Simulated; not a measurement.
# The cost of calculations on Cs7SrPb8Br24

The system is a supercell of composition Cs7SrPb8Br24. A run at the HSE06 level (40 atoms, 1×1×1 shifted k mesh) finished in 49 s, on one NVIDIA GB300 GPU and 8 threads of an Arm Neoverse V2. Every run below took under five minutes.

Cell: 40 atoms, edges of 11.763 Å, angles of 90°, 40.69 Å³ per atom. Single point with forces, populations and analysis of states, computed with an electronic-structure code. Settings: plane waves to 420 eV with PAW; a 1×1×1 shifted k mesh; spin-polarised; symmetry off. HSE06 took 49 s on one NVIDIA GB300 GPU and 8 threads of an Arm Neoverse V2. Result: largest force 0.086 eV/Å.

At one k point in this cell, the results of HSE06 may be off.

Starting cell: 40 atoms, edges of 11.763 Å, angles of 90°, 40.69 Å³ per atom. Its atoms' positions may differ from those above. Relaxation of the atoms, computed with an electronic-structure code. Further output: populations. Settings: plane waves to 420 eV with PAW; a 1×1×1 shifted k mesh; spin-polarised; symmetry off. PBEsol took 59 s on one NVIDIA GB300 GPU and 8 threads of an Arm Neoverse V2. Result: gap 0.11 eV, net moment 0.99 μB.

The HSE06 run was launched with `dft run in.yaml --threads 8 --pin off --max-ram 118750MiB --runs-dir r --events-out ev --progress --plain --backend cuda --devices 0,`.

Each time is the wall time of a single run on a host shared with other jobs, which makes it rough. Other jobs may have used the GPU too. The program was a development build of December 2026, and later builds may differ in speed. With spin, its times can include a search for a lower state. Gaps lie between the cell's highest filled and lowest empty level on the k mesh. Results belong to these settings; their convergence is not shown here.
